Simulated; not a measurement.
# What r²SCAN and CCSD(T) cost for C4H2N2Se

C4H2N2Se (SMILES N#Cc1ncc[se]1) has 9 atoms, and is taken here as neutral and with spin multiplicity 1. A run at the CCSD(T)/def2-SVP level (126 basis functions) finished in 28 s, on 2 threads of an Intel Xeon. Every run below took under a minute.

Neighbour distances: C–Se 1.86 to 1.91 Å, C–N 1.16 to 1.36 Å, C–C 1.37 to 1.43 Å, C–H 1.09 Å. Single points, run with an electronic-structure code. Each run used 2 threads of an Intel Xeon.
- MP2 (def2-TZVPP, 262 functions; 15 frozen orbitals): 13 s; energy −2662.70312 hartree, correlation energy −1.27776 hartree
- CCSD(T) (def2-SVP, 126 functions; 15 frozen orbitals): 28 s; energy −2661.95217 hartree, correlation energy −1.12495 hartree

No cost ratio is given, since the runs differ in settings.

Another geometry was used too. Neighbour distances: C–Se 1.85 to 1.92 Å, C–N 1.15 to 1.34 Å, C–C 1.37 to 1.40 Å, C–H 1.07 to 1.08 Å. Single point, run with an electronic-structure code. Settings: def2-SVP (126 functions); no search from other starts. r²SCAN-D4 took 2.7 s on 2 threads of an Intel Xeon. Result: energy −2664.00440 hartree.

The CCSD(T)/def2-SVP run was launched with `dft run input.yaml --threads 2 --pin off --max-ram 4350MiB --events-out events.jsonl --progress --plain --runs-dir runs`.

Each time is the wall time of a single run on a shared host, where other jobs can slow it. The program was a development build of December 2026, and later builds may differ in speed. Unless noted, its times include a search for a lower state from other starts. Results belong to these settings; their convergence is not shown here.
